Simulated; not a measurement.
C3H11PSi at 2 levels of theory: results, times and hardware

C3H11PSi (SMILES CP(C)C[SiH3]) has 16 atoms, and is taken here as neutral and with spin multiplicity 1. A run at the r²SCAN-D4/def2-SVP level (133 basis functions) finished in 1.4 s, on 4 threads of an Arm Neoverse V2. Every run below took under ten seconds.

Neighbour distances: C–P 1.85 to 1.86 Å, Si–C 1.91 Å, Si–H 1.46 to 1.47 Å, C–H 1.09 Å. Single points, run with an electronic-structure code. Each run used 4 threads of an Arm Neoverse V2.

Method     Basis                     Energy (hartree)  Wall time  Notes
r²SCAN-D4  def2-SVP (133 functions)  −751.36624        1.4 s      no search from other starts
HF         STO-3G (44 functions)     −741.17632        0.12 s

No ratio is drawn from the two times, since the runs differ in settings.

The r²SCAN-D4/def2-SVP run was launched with:
    dft run input.yaml --threads 4 --pin off --max-ram 7830MiB --events-out events.jsonl --progress --plain --runs-dir runs

Each time is the wall time of a single run on a host shared with other jobs, which makes it rough. The program was a development build of December 2026, and later builds may differ in speed. Unless noted, its times include a search for a lower state from other starts. The results hold for the settings shown, and need not be converged.
